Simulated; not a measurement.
# What PBE and CCSD(T) cost for C2H6BBrS

C2H6BBrS has 11 atoms, and is taken here as neutral and with spin multiplicity 1. A run at the CCSD(T)/def2-TZVPP level (267 basis functions) needed 5.7 min, on 4 threads of an Arm Neoverse V1.

Neighbour distances include: C–Br 1.95 Å, C–S 1.85 Å, B–S 2.07 Å, B–C 1.56 to 1.58 Å. Single points, computed with an electronic-structure code. Each run used 4 threads of an Arm Neoverse V1.

| Method | Basis | Energy (hartree) | Correlation energy (hartree) | HOMO–LUMO gap (eV) | Dipole (D) | Wall time | Notes |
| --- | --- | --- | --- | --- | --- | --- | --- |
| PBE-D4 | def2-TZVPP (267 functions) | −3076.36882 | – | 4.71 | 3.45 | 3.4 s | also forces |
| r²SCAN-D4 | def2-TZVPP (267 functions) | −3076.96465 | – | 5.32 | 3.57 | 7.0 s | also forces |
| PBE0-D4 | def2-TZVPP (267 functions) | −3076.51011 | – | 6.96 | – | 4.6 s |  |
| ωB97M-V | def2-TZVPP (267 functions) | −3076.84540 | – | 11.01 | 3.46 | 16 s | also forces |
| ωB97X-V | def2-TZVPP (267 functions) | −3076.74802 | – | 11.42 | – | 11 s |  |
| B2PLYP | def2-TZVPP (267 functions) | −3076.45494 | – | – | – | 8.5 s | 17 frozen orbitals |
| MP2 | def2-QZVPP (510 functions) | −3075.24116 | −1.27578 | – | – | 38 s | 17 frozen orbitals |
| CCSD(T) | def2-TZVPP (267 functions) | −3074.90278 | −1.00266 | – | – | 5.7 min | 17 frozen orbitals |

At the same numerical settings on the same kind of machine, r²SCAN-D4/def2-TZVPP took about 2.1 times as long as PBE-D4/def2-TZVPP, and ωB97M-V/def2-TZVPP about 4.6 times. No ratio to PBE-D4/def2-TZVPP is drawn for the other higher levels, since the runs differ in settings.

The CCSD(T)/def2-TZVPP run was launched with `dft run in.yaml --threads 4 --pin off --events-out ev --progress --plain --max-ram 10444MiB`.

Times are wall-clock times, each measured once on a host shared with other jobs, which makes it rough. The times of the program are those of a development build of December 2026. Unless noted, its times include a search for a lower state from other starts. Results belong to these settings; their convergence is not shown here.
